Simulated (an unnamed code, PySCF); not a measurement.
# The cost of calculations on C4H9P

C4H9P (SMILES CP1CCC1) has 14 atoms, and is taken here as neutral and with spin multiplicity 1. A run at the CCSD(T)/def2-SVP level (119 basis functions) took 18 s in the unnamed code, on 2 threads of an Intel Xeon at 2.7 GHz.

Neighbour distances: C–P 1.87 to 1.90 Å, C–C 1.55 Å, C–H 1.10 Å. Single points, run with the unnamed code. Hardware for each run: 2 threads of an Intel Xeon at 2.7 GHz.
- MP2 (def2-TZVPP, 292 functions; 9 frozen orbitals): 16 s; energy −498.33982 hartree, correlation energy −0.84696 hartree
- CCSD(T) (def2-SVP, 119 functions; 9 frozen orbitals): 18 s; energy −497.97958 hartree, correlation energy −0.77820 hartree

No ratio is drawn from the two times, since the runs differ in settings.

Another geometry was used too. Neighbour distances: C–P 1.86 to 1.88 Å, C–C 1.54 Å, C–H 1.09 Å. NMR calculation with field gradients, computed with PySCF 2.14.0 (with in-house routines). Settings: pcSseg-1 (137 functions); density fitting; PBE0. Result: mean C shielding 165.5 ppm, mean H shielding 29.76 ppm, HOMO–LUMO gap 7.14 eV.

Neighbour distances: C–P 1.86 to 1.88 Å, C–C 1.54 Å, C–H 1.09 Å. Single point, run with the unnamed code. Settings: def2-SVP (119 functions); no search from other starts. r²SCAN-D4 took 3.3 s on 2 threads of an Intel Xeon at 2.7 GHz. Result: energy −498.82402 hartree.

The CCSD(T)/def2-SVP run was launched with `dft run input.yaml --threads 2 --pin off --max-ram 4350MiB --events-out events.jsonl --progress --plain --runs-dir runs`.

Times are wall-clock times, each measured once on a shared host, where other jobs can slow it. The times of the unnamed code are those of a development build of December 2026. Unless noted, its times include a search for a lower state from other starts. Results belong to these settings; their convergence is not shown here.
